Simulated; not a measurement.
# Timings for C4H6N2Se: r²SCAN and PBE0

C4H6N2Se (SMILES [SeH]Cc1ncc[nH]1) has 13 atoms, and is taken here as neutral and with spin multiplicity 3, which need not be its ground state. A run at the PBE0/def2-SVPD level (209 basis functions) finished in 15 s, on 4 threads of an Arm Neoverse V1.

Neighbour distances include: C–Se 1.97 Å, C–N 1.31 to 1.37 Å, C–C 1.38 to 1.48 Å, Se–H 1.47 Å. Single point, computed with an electronic-structure code. Settings: def2-SVPD (209 functions); unrestricted. PBE0 took 15 s on 4 threads of an Arm Neoverse V1. Result: energy −2665.87814 hartree.

Another geometry was used too. Neighbour distances include: C–Se 2.00 Å, C–N 1.31 to 1.37 Å, C–C 1.36 to 1.47 Å, Se–H 1.45 Å. Single point, run with an electronic-structure code. Settings: def2-SVP (146 functions); unrestricted; no search from other starts. r²SCAN-D4 took 7.2 s on 4 threads of an Arm Neoverse V1. Result: energy −2666.29306 hartree.

The PBE0/def2-SVPD run was launched with `dft run input.yaml --threads 4 --pin off --max-ram 7830MiB --events-out events.jsonl --progress --plain --runs-dir runs`.

Each time is the wall time of a single run on a host shared with other jobs, which makes it rough. The times of the program are those of a development build of December 2026. Unless noted, its times include a search for a lower state from other starts. The results hold for the settings shown, and need not be converged.
